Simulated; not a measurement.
# How long does CCSD(T) take for CH6AlS?

CH6AlS (SMILES C[SH+][AlH2]) has 9 atoms, and is taken here with a charge of +1 and with spin multiplicity 1. A run at the CCSD(T)/def2-TZVPP level (199 basis functions) needed 29 s, on 2 threads of an Arm Neoverse V2. Every run below took under a minute.

Neighbour distances include: Al–S 2.37 Å, C–S 1.81 Å, S–H 1.35 Å, Al–H 1.56 Å. Single points, computed with an electronic-structure code. Settings: def2-TZVPP (199 functions). Hardware for each run: 2 threads of an Arm Neoverse V2.

| Method | Energy (hartree) | Correlation energy (hartree) | HOMO–LUMO gap (eV) | Wall time | Notes |
| --- | --- | --- | --- | --- | --- |
| PBE-D4 | −681.73838 | – | – | 1.6 s |  |
| r²SCAN-D4 | −682.02572 | – | – | 3.6 s |  |
| B3LYP-D4 | −682.16513 | – | – | 2.1 s |  |
| PBE0-D4 | −681.80529 | – | 7.24 | 2.5 s |  |
| ωB97M-V | −682.03169 | – | – | 7.5 s |  |
| CCSD(T) | −681.10705 | −0.49620 | – | 29 s | 11 frozen orbitals |

At the same numerical settings on the same kind of machine, r²SCAN-D4 took about 2.2 times as long as PBE-D4, ωB97M-V about 4.6 times and CCSD(T) about 17 times.

The CCSD(T) run was launched with `dft run in.yaml --threads 2 --pin off --events-out ev --progress --plain --max-ram 4352MiB`.

Times are wall-clock times, each measured once on a shared host, where other jobs can slow it. The program was a development build of December 2026, and later builds may differ in speed. Unless noted, its times include a search for a lower state from other starts. The results hold for the settings shown, and need not be converged.
